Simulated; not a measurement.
# Cu3Br6 at 3 levels of theory: results, times and hardware

Cu3Br6 has 9 atoms, and is taken here as neutral and with spin multiplicity 2. A run at the r²SCAN-D4/def2-SVP level (285 basis functions) finished in 56 s, on 4 threads of an Arm Neoverse V2, building on an earlier run. Every run below took under five minutes.

Neighbour distances: Br–Br 2.78 Å, Cu–Br 2.34 to 2.54 Å, Cu–Cu 2.59 to 2.93 Å. Single points, run with an electronic-structure code. Settings: unrestricted; no search from other starts. Each one ran with 4 threads of an Arm Neoverse V2.
- PBE-D4 (def2-SVP, 285 functions; started from an earlier run): 27 s; energy −20361.22313 hartree
- r²SCAN-D4 (def2-SVP, 285 functions; started from an earlier run): 56 s; energy −20364.20167 hartree
- HF (STO-3G, 162 functions): 2.2 min; energy −20129.62925 hartree

No ratio to PBE-D4/def2-SVP is drawn for r²SCAN-D4/def2-SVP, because of a start from an earlier run. ⟨S²⟩ of the unrestricted determinant reaches 5.68, against 0.75 for a pure spin state.

The r²SCAN-D4/def2-SVP run was launched with `dft run in.yaml --threads 4 --pin off --events-out ev --progress --plain --max-ram 6963MiB`.

Each time is the wall time of a single run on a host shared with other jobs, which makes it rough. The times of the program are those of a development build of December 2026. Results belong to these settings; their convergence is not shown here.
